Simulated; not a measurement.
# GeSiHO at 11 levels of theory: results, times and hardware

GeSiHO has 4 atoms, and is taken here with a charge of +1 and with spin multiplicity 5, which need not be its ground state. A run at the CCSDT(Q)/cc-pVDZ level (64 basis functions) needed 1.9 min, on 1 thread of an Arm Neoverse V1. Every run below took under five minutes.

Neighbour distances: Ge–Si 2.37 Å, Si–O 1.58 Å, Ge–H 1.57 Å. Single points, computed with an electronic-structure code. Settings: cc-pVDZ (64 functions); unrestricted. Each one ran with 1 thread of an Arm Neoverse V1.

| Method | Energy (hartree) | Correlation energy (hartree) | Wall time | Notes |
| --- | --- | --- | --- | --- |
| PBE | −2441.27330 | – | 7.0 s |  |
| r²SCAN | −2441.73720 | – | 16 s |  |
| HF | −2439.28959 | – | 8.0 s |  |
| B3LYP | −2441.86174 | – | 5.5 s |  |
| PBE0 | −2441.33949 | – | 5.5 s |  |
| ωB97M-V | −2441.64074 | – | 27 s |  |
| PBE-QIDH | −2440.81734 | – | 16 s | 20 frozen orbitals |
| MP2 | −2439.57021 | −0.28062 | 17 s | 15 frozen orbitals |
| RPA@PBE | −2439.74781 | −0.52926 | 11 s | 20 frozen orbitals |
| CCSD(T) | −2439.60608 | −0.31649 | 33 s | 20 frozen orbitals |
| CCSDT(Q) | −2439.61067 | −0.32108 | 1.9 min | 20 frozen orbitals |

No ratio to PBE is drawn for the higher levels, because of different settings or searches for a lower state. CCSDT(Q) lies 4.59 millihartree below CCSD(T). The T1 diagnostic reaches 0.073, so coupled cluster is less dependable here than usual.

The CCSDT(Q) run was launched with `dft run in.yaml --threads 1 --pin off --events-out ev --progress --plain --max-ram 2393MiB`.

Times are wall-clock times, each measured once on a host shared with other jobs, which makes it rough. The times of the program are those of a development build of December 2026. Unless noted, its times include a search for a lower state from other starts. Results belong to these settings; their convergence is not shown here.
